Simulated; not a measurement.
What r²SCAN and CCSD(T) cost for C3H7BGeN2

C3H7BGeN2 (SMILES Bc1cn[n]([GeH3])c1) has 14 atoms, and is taken here as neutral and with spin multiplicity 1. A run at the CCSD(T)/def2-SVP level (151 basis functions) took 74 s, on 2 threads of an Arm Neoverse V1.

Neighbour distances include: Ge–N 1.88 Å, N–N 1.36 Å, C–N 1.31 to 1.34 Å, C–C 1.40 to 1.43 Å. Single points, computed with an electronic-structure code. Each run used 2 threads of an Arm Neoverse V1.

Method   Basis                       Energy (hartree)  Correlation energy (hartree)  Wall time  Notes
MP2      def2-TZVPP (332 functions)  −2327.92439       −1.23407                      19 s       15 frozen orbitals
CCSD(T)  def2-SVP (151 functions)    −2327.25949       −1.11375                      74 s       15 frozen orbitals

No ratio is drawn from the two times, since the runs differ in settings.

Another geometry was used too. Neighbour distances include: Ge–N 1.84 Å, N–N 1.35 Å, C–N 1.31 to 1.34 Å, C–C 1.39 to 1.42 Å. Single point, computed with an electronic-structure code. Settings: def2-SVP (151 functions); no search from other starts. r²SCAN-D4 took 3.9 s on 2 threads of an Arm Neoverse V1. Result: energy −2329.25028 hartree, HOMO–LUMO gap 4.64 eV.

The CCSD(T)/def2-SVP run was launched with:
    dft run input.yaml --threads 2 --pin off --max-ram 5220MiB --events-out events.jsonl --progress --plain --runs-dir runs

Each time is the wall time of a single run on a shared host, where other jobs can slow it. The times of the program are those of a development build of December 2026. Unless noted, its times include a search for a lower state from other starts. The results hold for the settings shown, and need not be converged.
